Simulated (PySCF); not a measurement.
# Timings for CO3Yb: ωB97X and TPSSh

CO3Yb has 5 atoms, and is taken here as neutral and with spin multiplicity 1. A run at the TPSSh level (87 basis functions) took 4.9 s in PySCF, on 2 threads of an Arm Neoverse V2, building on an earlier run.

Neighbour distances: Yb–O 2.15 Å, Yb–C 2.60 Å, C–O 1.21 to 1.35 Å. Single points with forces, computed with PySCF 2.14.0. Settings: Yb lcecp-0-SVP with ECP60, O def2-SVP, C def2-SVP (87 functions); density fitting; 14 f electrons in the core, outside the multiplicity; started from an earlier run. Each run used 2 threads of an Arm Neoverse V2.
- TPSSh: 4.9 s; energy −296.63473 hartree, HOMO–LUMO gap 1.87 eV, dipole 13.18 D
- ωB97X: 4.5 s; energy −296.59218 hartree, HOMO–LUMO gap 6.88 eV, dipole 14.29 D

No cost ratio is given, because of a start from an earlier run.

The TPSSh run was launched with `OMP_NUM_THREADS=2 python run.py`.

Times are wall-clock times, each measured once on a host shared with other jobs, which makes it rough. The results hold for the settings shown, and need not be converged.
